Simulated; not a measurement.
# How long does MP2 take for AlNOCl?

AlNOCl (SMILES [Cl][Al]1[N][O]1) has 4 atoms, and is taken here as neutral and with spin multiplicity 2. A run at the MP2/def2-TZVPP level (146 basis functions) took 5.7 s, on 1 thread of an Intel Xeon 6975P-C (Granite Rapids). Every run below took under ten seconds.

Neighbour distances: Al–Cl 2.06 Å, Al–O 1.74 Å, Al–N 1.80 Å, N–O 1.44 Å. Single points, run with an electronic-structure code. Settings: unrestricted. Each one ran with 1 thread of an Intel Xeon 6975P-C (Granite Rapids).
- PBE0 (def2-TZVPD, 166 functions; also forces): 7.5 s; energy −832.24550 hartree, dipole 3.61 D
- MP2 (def2-TZVPP, 146 functions; 12 frozen orbitals): 5.7 s; energy −831.43771 hartree, correlation energy −0.65806 hartree
- CCSD(T) (def2-SVP, 64 functions; 12 frozen orbitals): 3.6 s; energy −830.91532 hartree, correlation energy −0.55011 hartree

No ratio to PBE0/def2-TZVPD is drawn for MP2/def2-TZVPP or CCSD(T)/def2-SVP, since the runs differ in settings.

Another geometry was used too. Neighbour distances: Al–Cl 2.01 Å, Al–O 1.75 Å, Al–N 1.75 Å, N–O 1.41 Å. Single point, computed with an electronic-structure code. Settings: def2-SVP (64 functions); unrestricted; no search from other starts. r²SCAN-D4 took 1.6 s on 1 thread of an Intel Xeon 6975P-C (Granite Rapids). Result: energy −832.12394 hartree.

The MP2/def2-TZVPP run was launched with `dft run input.yaml --threads 1 --pin off --max-ram 2610MiB --events-out events.jsonl --progress --plain --runs-dir runs`.

Each time is the wall time of a single run on a shared host, where other jobs can slow it. The program was a development build of December 2026, and later builds may differ in speed. Unless noted, its times include a search for a lower state from other starts. The results hold for the settings shown, and need not be converged.
